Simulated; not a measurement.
# C3H3BBe at 2 levels of theory: results, times and hardware

C3H3BBe has 8 atoms, and is taken here as neutral and with spin multiplicity 1. A run at the r²SCAN-D4/def2-SVP level (80 basis functions) took 2.1 s, on 2 threads of an Intel Xeon at 2.5 GHz (Skylake/Cascade Lake). Every run below took under ten seconds.

Neighbour distances include: C–C 1.29 Å, B–C 1.36 Å, Be–C 1.69 to 1.95 Å, C–H 1.07 Å. Single points, run with an electronic-structure code. Hardware for each run: 2 threads of an Intel Xeon at 2.5 GHz (Skylake/Cascade Lake).

| Method | Basis | Energy (hartree) | HOMO–LUMO gap (eV) | Wall time | Notes |
| --- | --- | --- | --- | --- | --- |
| r²SCAN-D4 | def2-SVP (80 functions) | −155.36503 | 2.44 | 2.1 s | no search from other starts |
| HF | STO-3G (28 functions) | −152.57837 | – | 0.29 s |  |

No cost ratio is given, since the runs differ in settings.

The r²SCAN-D4/def2-SVP run was launched with `dft run input.yaml --threads 2 --pin off --max-ram 4350MiB --events-out events.jsonl --progress --plain --runs-dir runs`.

Times are wall-clock times, each measured once on a host shared with other jobs, which makes it rough. The times of the program are those of a development build of December 2026. Unless noted, its times include a search for a lower state from other starts. The results hold for the settings shown, and need not be converged.
